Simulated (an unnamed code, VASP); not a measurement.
# Timings for LaCoPO: PBE, r²SCAN and more

The system is a crystal of composition LaCoPO.

Cell: 8 atoms, space group P4/nmm, edges of 3.991, 3.991 and 8.265 Å, angles of 90°, 16.46 Å³ per atom. Single points with forces, stress and populations, run with VASP 6.6.1. Settings: spin-polarised.

| Method | Basis | k mesh | Gap (eV) | Pressure (GPa) | Largest force (eV/Å) | Net moment (μB) | Wall time | Hardware | Notes |
| --- | --- | --- | --- | --- | --- | --- | --- | --- | --- |
| PBE | PAW (Co, La, O, P), 520 eV | 7×7×4 | none | 0.6 | 0.710 | 1.20 | 6.2 min | 1 MPI rank, Intel Xeon 6975P-C (Granite Rapids) |  |
| PBEsol+U | PAW (Co, La, O, P), 600 eV | 7×7×4 shifted | none | −4.1 | 0.456 | 1.90 | 16 min | 1 MPI rank, AMD EPYC (Zen 3) | U = 8 eV on Co |

Another cell: 8 atoms, space group P4/nmm, edges of 3.947, 3.947 and 8.405 Å, angles of 90°, 16.36 Å³ per atom. Single point with forces and stress, run with the unnamed code. Settings: plane waves to 500 eV with PAW; an 8×8×4 k mesh; no spin polarisation; r²SCAN. Result: no gap, pressure −0.5 GPa, largest force 0.053 eV/Å.

The r²SCAN run was launched with `dft run input.yaml --threads 4 --pin off --max-ram 10240MiB --backend cpu --events-out ev --progress --plain --runs-dir out`.

Each time is the wall time of a single run on a host shared with other jobs, which makes it rough. Results belong to these settings; their convergence is not shown here.
